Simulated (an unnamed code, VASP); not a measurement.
B4SbN3: results and run times by method

The system is a crystal of composition B4SbN3. A run at the r²SCAN level (8 atoms, 10×10×4 k mesh) took 5.7 min in VASP, with 1 MPI rank on an Intel Xeon.

Cell: 8 atoms, space group P-4m2, edges of 2.622, 2.622 and 10.212 Å, angles of 90°, 8.78 Å³ per atom. Single points with forces and stress, run with VASP 6.6.1. Settings: a 10×10×4 k mesh; no spin polarisation. Hardware for each run: 1 MPI rank on an Intel Xeon.

Method  Basis                   Gap (eV)  Pressure (GPa)  Largest force (eV/Å)  Wall time
PBE     PAW (B, N, Sb), 600 eV  none      3.1             0.177                 80 s
r²SCAN  PAW (B, N, Sb), 660 eV  none      1.0             0.157                 5.7 min

No cost ratio is given, since the runs differ in settings. The time of r²SCAN includes a first step with PBE, which took 1.7 min.

Starting cell: 8 atoms, space group P-4m2, edges of 2.634, 2.634 and 10.238 Å, angles of 90°, 8.88 Å³ per atom. Relaxation of cell and atoms, computed with the unnamed code. Settings: plane waves to 500 eV with PAW; an 8×8×2 k mesh; no spin polarisation; r²SCAN. Result: relaxed volume 8.78 Å³/atom, no gap.

Each step of the r²SCAN (VASP) run was launched with:
    mpirun -np 1 vasp_std > vasp.out

Times are wall-clock times, each measured once on a shared host, where other jobs can slow it. The unnamed code was a development build of December 2026. Results belong to these settings; their convergence is not shown here.
